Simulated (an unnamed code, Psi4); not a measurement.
# What PBE and CCSD(T) cost for CH5Sb

CH5Sb has 7 atoms, and is taken here with a charge of −1 and with spin multiplicity 2. A run at the CCSD(T)/def2-TZVPD level (138 basis functions) finished in 47 s in the unnamed code, on 4 threads of an Arm Neoverse V1, building on an earlier run.

Neighbour distances: C–Sb 2.16 Å, Sb–H 1.71 Å, C–H 1.09 Å. Single points, run with the unnamed code. Settings: def2-TZVPD (138 functions); unrestricted; core potential. Each run used 4 threads of an Arm Neoverse V1.

| Method | Energy (hartree) | Correlation energy (hartree) | Wall time | Notes |
| --- | --- | --- | --- | --- |
| PBE-D4 | −281.26670 | – | 3.5 s | no search from other starts; started from an earlier run |
| r²SCAN-D4 | −281.39528 | – | 7.5 s | no search from other starts; started from an earlier run |
| PBE0-D4 | −281.28433 | – | 6.0 s |  |
| CCSD(T) | −280.56627 | −0.59238 | 47 s | 5 frozen orbitals; no search from other starts; started from an earlier run |

No ratio to PBE-D4 is drawn for r²SCAN-D4, PBE0-D4 or CCSD(T), because of different settings or a start from an earlier run. The highest filled level lies above zero in at least one run, where the extra charge is then held only by the finite basis.

Neighbour distances: C–Sb 2.16 Å, Sb–H 1.71 Å, C–H 1.09 Å. Single points, run with Psi4 1.11. Settings: def2-SVPD (92 functions); unrestricted; core potential.

| Method | Energy (hartree) | Correlation energy (hartree) | Notes |
| --- | --- | --- | --- |
| HF | −279.90638 | – |  |
| MP2 | −280.22147 | −0.31509 | 5 frozen orbitals |
| CCSD | −280.25796 | −0.35158 | 5 frozen orbitals |

No ratio to HF is drawn for MP2 or CCSD, since the runs differ in hardware or settings. The highest filled level lies above zero in at least one run, where the extra charge is then held only by the finite basis. MP2 gives 90 % of the correlation energy of CCSD.

The CCSD(T)/def2-TZVPD run was launched with `dft run in.yaml --threads 4 --pin off --events-out ev --progress --plain --max-ram 3916MiB`.

Each time is the wall time of a single run on a host shared with other jobs, which makes it rough. The times of the unnamed code are those of a development build of December 2026. Unless noted, its times include a search for a lower state from other starts. Results belong to these settings; their convergence is not shown here.
